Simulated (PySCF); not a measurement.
C2H8AsGeNO at 2 levels of theory: results, times and hardware

C2H8AsGeNO (SMILES C[N](C=O)[GeH2][AsH2]) has 14 atoms, and is taken here as neutral and with spin multiplicity 1. A TDDFT calculation at the PBE0/def2-SVPD level (223 basis functions) needed 52 s in PySCF, on 1 thread of an Arm Neoverse V2.

Neighbour distances include: Ge–As 2.38 Å, Ge–N 1.91 Å, C–O 1.22 Å, C–N 1.32 to 1.44 Å. TDDFT calculations with polarisability and fields on a grid, run with PySCF 2.14.0 (with in-house routines). Settings: def2-SVPD (223 functions); density fitting. Each one ran with 1 thread of an Arm Neoverse V2.

Method   Lowest singlet excitation (eV)  HOMO–LUMO gap (eV)  Wall time  Notes
LC-ωPBE  5.84                            11.36               65 s       6 singlets and 5 triplets; Tamm–Dancoff
PBE0     5.68                            6.87                52 s       6 singlets and 2 triplets

No ratio is drawn from the two times, since the runs differ in settings.

Each time is the wall time of a single run on a shared host, where other jobs can slow it. Results belong to these settings; their convergence is not shown here.
